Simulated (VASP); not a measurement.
How long does r²SCAN take for Si3Bi2Te2?

The system is a crystal of composition Si3Bi2Te2. A run at the r²SCAN level (7 atoms, 8×8×8 k mesh) needed 30 min in VASP, with 1 MPI rank on an Intel Xeon.

Cell: 7 atoms, space group I4/mmm, edges of 7.478 Å, angles of 135.2°, 135.2° and 65.2°, 29.24 Å³ per atom. Single points with forces and stress, computed with VASP 6.6.1. Settings: an 8×8×8 k mesh; no spin polarisation.

Method  Basis                       Gap (eV)  Pressure (GPa)  Largest force (eV/Å)  Wall time  Hardware                                                 Notes
PBE     PAW (Bi_d, Si, Te), 520 eV  none      0.0             0.003                 5.8 min    1 MPI rank, Intel Xeon Platinum 8488C (Sapphire Rapids)
r²SCAN  PAW (Bi_d, Si, Te), 550 eV  none      −0.8            0.035                 30 min     1 MPI rank, Intel Xeon                                   also fields on a grid

No ratio is drawn from the two times, since the runs differ in hardware and settings. The time of r²SCAN includes a first step with PBE, which took 7.4 min.

Each step of the r²SCAN run was launched with:
    mpirun -np 1 vasp_std > vasp.out

Each time is the wall time of a single run on a host shared with other jobs, which makes it rough. Results belong to these settings; their convergence is not shown here.
